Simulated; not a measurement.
C2H8GeO: results and run times by method

C2H8GeO (SMILES [CH3][Ge]([CH3])[OH2+]) has 12 atoms, and is taken here with a charge of +1 and with spin multiplicity 2. A run at the CCSD(T)/def2-SVP level (114 basis functions) took 63 s, on 2 threads of an Arm Neoverse V1. Every run below took under five minutes.

Neighbour distances: Ge–O 2.06 Å, Ge–C 1.94 Å, O–H 0.97 Å, C–H 1.10 Å. Single points, computed with an electronic-structure code. Settings: unrestricted. Each run used 2 threads of an Arm Neoverse V1.

Method   Basis                       Energy (hartree)  Correlation energy (hartree)  Wall time  Notes
PBE0     def2-TZVPD (240 functions)  −2232.60956       –                             13 s       also forces
MP2      def2-TZVPP (253 functions)  −2231.28660       −0.82990                      11 s       12 frozen orbitals
CCSD(T)  def2-SVP (114 functions)    −2230.75526       −0.74746                      63 s       12 frozen orbitals

No ratio to PBE0/def2-TZVPD is drawn for MP2/def2-TZVPP or CCSD(T)/def2-SVP, since the runs differ in settings.

Another geometry was used too. Neighbour distances: Ge–O 2.24 Å, Ge–C 2.04 Å, O–H 0.97 Å, C–H 1.09 Å. Single point, computed with an electronic-structure code. Settings: def2-SVP (114 functions); unrestricted; no search from other starts. r²SCAN-D4 took 4.2 s on 2 threads of an Arm Neoverse V1. Result: energy −2232.50457 hartree.

The CCSD(T)/def2-SVP run was launched with:
    dft run input.yaml --threads 2 --pin off --max-ram 4350MiB --events-out events.jsonl --progress --plain --runs-dir runs

Times are wall-clock times, each measured once on a shared host, where other jobs can slow it. The program was a development build of December 2026, and later builds may differ in speed. Unless noted, its times include a search for a lower state from other starts. The results hold for the settings shown, and need not be converged.
